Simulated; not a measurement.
# How long does CCSD(T) take for GaB2SiH2?

GaB2SiH2 (SMILES B1=[B-]2[GaH][SiH]12) has 6 atoms, and is taken here with a charge of −1 and with spin multiplicity 1. A run at the CCSD(T)/def2-SVPD level (118 basis functions) needed 7.8 s, on 2 threads of an Intel Xeon 6975P-C (Granite Rapids). Every run below took under ten seconds.

Neighbour distances include: Ga–Si 2.34 Å, Ga–B 2.03 Å, B–Si 1.93 to 2.07 Å, B–B 1.59 Å. Single points, run with an electronic-structure code. Hardware for each run: 2 threads of an Intel Xeon 6975P-C (Granite Rapids).

| Method | Basis | Energy (hartree) | Correlation energy (hartree) | Wall time | Notes |
| --- | --- | --- | --- | --- | --- |
| MP2 | def2-TZVPPD (210 functions) | −2263.13775 | −0.56556 | 7.2 s | 16 frozen orbitals |
| CCSD(T) | def2-SVPD (118 functions) | −2262.72549 | −0.55355 | 7.8 s | 16 frozen orbitals |

No ratio is drawn from the two times, since the runs differ in settings.

The CCSD(T)/def2-SVPD run was launched with `dft run input.yaml --threads 2 --pin off --max-ram 4350MiB --events-out events.jsonl --progress --plain --runs-dir runs`.

Times are wall-clock times, each measured once on a shared host, where other jobs can slow it. The times of the program are those of a development build of December 2026. Unless noted, its times include a search for a lower state from other starts. The results hold for the settings shown, and need not be converged.
